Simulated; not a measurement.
C5H10NS: results and run times by method

C5H10NS (SMILES CC[S+](C)CC#N) has 17 atoms, and is taken here with a charge of +1 and with spin multiplicity 1. A run at the r²SCAN-D4/def2-SVP level (152 basis functions) finished in 2.3 s, on 4 threads of an Arm Neoverse V1. Every run below took under ten seconds.

Neighbour distances: C–S 1.81 to 1.84 Å, C–N 1.14 Å, C–C 1.44 to 1.51 Å, C–H 1.09 Å. Single points, run with an electronic-structure code. Each run used 4 threads of an Arm Neoverse V1.

Method     Basis                     Energy (hartree)  Wall time  Notes
r²SCAN-D4  def2-SVP (152 functions)  −648.70751        2.3 s      no search from other starts
HF         STO-3G (49 functions)     −639.58094        0.22 s

No cost ratio is given, since the runs differ in settings.

The r²SCAN-D4/def2-SVP run was launched with:
    dft run input.yaml --threads 4 --pin off --max-ram 7830MiB --events-out events.jsonl --progress --plain --runs-dir runs

Each time is the wall time of a single run on a host shared with other jobs, which makes it rough. The program was a development build of December 2026, and later builds may differ in speed. Unless noted, its times include a search for a lower state from other starts. Results belong to these settings; their convergence is not shown here.
